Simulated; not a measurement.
C3H3BFNS: results and run times by method

C3H3BFNS (SMILES Bc1nc(F)cs1) has 10 atoms, and is taken here as neutral and with spin multiplicity 1. A run at the CCSD(T)/def2-SVP level (117 basis functions) finished in 14 s, on 2 threads of an Intel Xeon 6975P-C (Granite Rapids). Every run below took under a minute.

Neighbour distances include: C–S 1.71 to 1.77 Å, C–F 1.32 Å, C–N 1.33 Å, C–C 1.39 Å. Single points, run with an electronic-structure code. Each run used 2 threads of an Intel Xeon 6975P-C (Granite Rapids).

Method   Basis                       Energy (hartree)  Correlation energy (hartree)  Wall time  Notes
MP2      def2-TZVPP (270 functions)  −692.72537        −1.18485                      11 s       11 frozen orbitals
CCSD(T)  def2-SVP (117 functions)    −692.06965        −1.01590                      14 s       11 frozen orbitals

No ratio is drawn from the two times, since the runs differ in settings.

Another geometry was used too. Neighbour distances include: C–S 1.70 to 1.78 Å, C–F 1.33 Å, C–N 1.30 to 1.33 Å, C–C 1.37 Å. Single point, run with an electronic-structure code. Settings: def2-SVP (117 functions); no search from other starts. r²SCAN-D4 took 1.6 s on 2 threads of an Intel Xeon 6975P-C (Granite Rapids). Result: energy −693.20095 hartree, HOMO–LUMO gap 3.40 eV.

The CCSD(T)/def2-SVP run was launched with:
    dft run input.yaml --threads 2 --pin off --max-ram 5220MiB --events-out events.jsonl --progress --plain --runs-dir runs

Times are wall-clock times, each measured once on a shared host, where other jobs can slow it. The program was a development build of December 2026, and later builds may differ in speed. Unless noted, its times include a search for a lower state from other starts. The results hold for the settings shown, and need not be converged.
